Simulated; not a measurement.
# Li2PbSn: results and run times by method

The system is a crystal of composition Li2PbSn. A relaxation of cell and atoms at the r²SCAN level (4 atoms, 12×12×12 k mesh) took 45 s, on 1 thread of an Arm Neoverse V2. Every run below took under a minute.

Starting cell: 4 atoms, space group Fm-3m, edges of 4.929 Å, angles of 60°, 21.16 Å³ per atom. Relaxations of cell and atoms, run with an electronic-structure code. Settings: a 12×12×12 k mesh; no spin polarisation.

| Method | Basis | Relaxed volume (Å³/atom) | Gap (eV) | Wall time | Hardware |
| --- | --- | --- | --- | --- | --- |
| PBE | PAW, 420 eV | 21.72 | none | 36 s | 1 thread, Arm Neoverse V1 |
| r²SCAN | PAW, 500 eV | 21.31 | none | 45 s | 1 thread, Arm Neoverse V2 |

No cost ratio is given, since the runs differ in hardware and settings.

The r²SCAN run was launched with `dft run input.yaml --threads 1 --pin off --max-ram 2560MiB --backend cpu --events-out ev --progress --plain --runs-dir out`.

Times are wall-clock times, each measured once on a host shared with other jobs, which makes it rough. The times of the program are those of a development build of December 2026. Results belong to these settings; their convergence is not shown here.
